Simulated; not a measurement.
# What HF and r²SCAN cost for In2H6O2

In2H6O2 has 10 atoms, and is taken here as neutral and with spin multiplicity 1. A run at the r²SCAN-D4/def2-SVP level (110 basis functions) finished in 2.2 s, on 2 threads of an Arm Neoverse V2. Every run below took under ten seconds.

Neighbour distances: In–O 2.59 Å, O–H 0.97 Å. No bond of normal length joins its 5 pieces, which come within 1.85 Å. Single points, computed with an electronic-structure code. Each one ran with 2 threads of an Arm Neoverse V2.

| Method | Basis | Energy (hartree) | HOMO–LUMO gap (eV) | Wall time | Notes |
| --- | --- | --- | --- | --- | --- |
| r²SCAN-D4 | def2-SVP (110 functions) | −534.23370 | 3.27 | 2.2 s | no search from other starts; core potential |
| HF | STO-3G (70 functions) | −11516.57763 | – | 0.82 s |  |

No cost ratio is given, since the runs differ in settings.

The r²SCAN-D4/def2-SVP run was launched with `dft run input.yaml --threads 2 --pin off --max-ram 5220MiB --events-out events.jsonl --progress --plain --runs-dir runs`.

Each time is the wall time of a single run on a shared host, where other jobs can slow it. The times of the program are those of a development build of December 2026. Unless noted, its times include a search for a lower state from other starts. The results hold for the settings shown, and need not be converged.
